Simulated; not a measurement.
# The cost of calculations on C9H9CuN2

C9H9CuN2 has 21 atoms, and is taken here as neutral and with spin multiplicity 1. A run at the MP2/def2-SVP level (230 basis functions) needed 7.0 s, on 4 threads of an Intel Xeon 6975P-C (Granite Rapids), building on an earlier run.

Neighbour distances include: Cu–C 1.90 to 1.91 Å, C–N 1.37 to 1.39 Å, C–C 1.37 to 1.42 Å, N–H 1.02 Å. Single points, computed with an electronic-structure code. Settings: no search from other starts. Each one ran with 4 threads of an Intel Xeon 6975P-C (Granite Rapids).

| Method | Basis | Energy (hartree) | Correlation energy (hartree) | HOMO–LUMO gap (eV) | Dipole (D) | Wall time | Notes |
| --- | --- | --- | --- | --- | --- | --- | --- |
| PBE-D4 | def2-TZVP (440 functions) | −2097.78206 | – | 2.91 | – | 17 s | started from an earlier run |
| r²SCAN-D4 | def2-TZVP (440 functions) | −2098.30311 | – | 3.16 | 9.69 | 24 s | started from an earlier run; also forces |
| HF | STO-3G (82 functions) | −2069.58311 | – | 6.40 | – | 1.6 s |  |
| BHLYP-D4 | def2-TZVP (440 functions) | −2098.23059 | – | 6.88 | – | 26 s | started from an earlier run |
| PBE0-D4 | def2-TZVP (440 functions) | −2097.79445 | – | 4.94 | – | 27 s | started from an earlier run |
| B2PLYP | def2-TZVP (440 functions) | −2097.86968 | – | – | – | 43 s | 20 frozen orbitals; started from an earlier run |
| MP2 | def2-SVP (230 functions) | −2095.12464 | −1.84535 | – | – | 7.0 s | 20 frozen orbitals; started from an earlier run |

No ratio to PBE-D4/def2-TZVP is drawn for the higher levels, because of different settings or a start from an earlier run.

The MP2/def2-SVP run was launched with `dft run in.yaml --threads 4 --pin off --events-out ev --progress --plain --max-ram 6963MiB`.

Times are wall-clock times, each measured once on a host shared with other jobs, which makes it rough. The program was a development build of December 2026, and later builds may differ in speed. The results hold for the settings shown, and need not be converged.
